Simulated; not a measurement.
The cost of calculations on Au2Br

Au2Br has 3 atoms, and is taken here with a charge of −1 and with spin multiplicity 1. A run at the PBE0-D4/def2-TZVPD level (143 basis functions) finished in 2.1 s, on 4 threads of an Arm Neoverse V2. Every run below took under ten seconds.

Neighbour distances: Au–Au 2.55 Å, Au–Br 2.38 Å. Single points, run with an electronic-structure code. Settings: def2-TZVPD (143 functions); core potential. Each run used 4 threads of an Arm Neoverse V2.

Method     Energy (hartree)  HOMO–LUMO gap (eV)  Wall time  Notes
PBE-D4     −2845.50926       2.51                1.5 s      no search from other starts; started from an earlier run
r²SCAN-D4  −2845.90882       2.86                3.4 s      no search from other starts; started from an earlier run
PBE0-D4    −2845.49744       4.16                2.1 s

No ratio to PBE-D4 is drawn for r²SCAN-D4 or PBE0-D4, because of different settings or a start from an earlier run.

The PBE0-D4 run was launched with:
    dft run in.yaml --threads 4 --pin off --events-out ev --progress --plain --max-ram 3916MiB

Times are wall-clock times, each measured once on a shared host, where other jobs can slow it. The program was a development build of December 2026, and later builds may differ in speed. Unless noted, its times include a search for a lower state from other starts. Results belong to these settings; their convergence is not shown here.
